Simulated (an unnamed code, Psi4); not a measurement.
# C3H3F3 at 13 levels of theory: results, times and hardware

C3H3F3 (SMILES C=CC(F)(F)F) has 9 atoms, and is taken here as neutral and with spin multiplicity 3, which need not be its ground state. A run at the CCSD(T)/def2-SVP level (99 basis functions) took 4.0 min in the unnamed code, on 1 thread of an Arm Neoverse V1.

Neighbour distances: C–F 1.34 Å, C–C 1.32 to 1.49 Å, C–H 1.08 Å. Single points, computed with the unnamed code. Settings: def2-SVP (99 functions); unrestricted. Hardware for each run: 1 thread of an Arm Neoverse V1.

| Method | Energy (hartree) | Correlation energy (hartree) | Wall time | Notes |
| --- | --- | --- | --- | --- |
| PBE | −414.72350 | – | 12 s |  |
| revPBE | −415.02022 | – | 12 s |  |
| r²SCAN | −414.96981 | – | 26 s |  |
| HF | −413.20150 | – | 5.1 s |  |
| B3LYP | −415.15339 | – | 15 s |  |
| BHLYP | −414.98013 | – | 17 s |  |
| ωB97M-V | −415.02584 | – | 2.4 min |  |
| B2PLYP | −414.80280 | – | 19 s | 6 frozen orbitals |
| MP2 | −414.09627 | −0.89477 | 6.0 s | 6 frozen orbitals |
| RPA@PBE | −414.52116 | −1.37657 | 27 s | 6 frozen orbitals |
| CCSD(T) | −414.15562 | −0.95413 | 4.0 min | 6 frozen orbitals |

No ratio to PBE is drawn for the higher levels, because of different settings or searches for a lower state. MP2 gives 94 % of the correlation energy of CCSD(T).

The geometry is the same as above. Single points, computed with Psi4 1.11. Settings: def2-SVP (99 functions); unrestricted.

| Method | Energy (hartree) | Correlation energy (hartree) | Dipole (D) | Notes |
| --- | --- | --- | --- | --- |
| revPBE | −415.02022 | – | 1.84 | also forces |
| r²SCAN | −414.96981 | – | 2.07 | also forces |
| CAM-B3LYP | −415.02592 | – | 2.16 | also forces |
| DSD-PBEP86 | −414.41590 | – | – | 6 frozen orbitals; density fitting for correlation |
| MP2 | −414.09627 | −0.89477 | – | 6 frozen orbitals |

The CCSD(T) run was launched with `dft run job.yaml --threads 1 --pin off --max-ram 3480MiB --events-out events.jsonl --progress --plain --runs-dir runs`.

Each time is the wall time of a single run on a host shared with other jobs, which makes it rough. The times of the unnamed code are those of a development build of December 2026. Unless noted, its times include a search for a lower state from other starts. The results hold for the settings shown, and need not be converged.
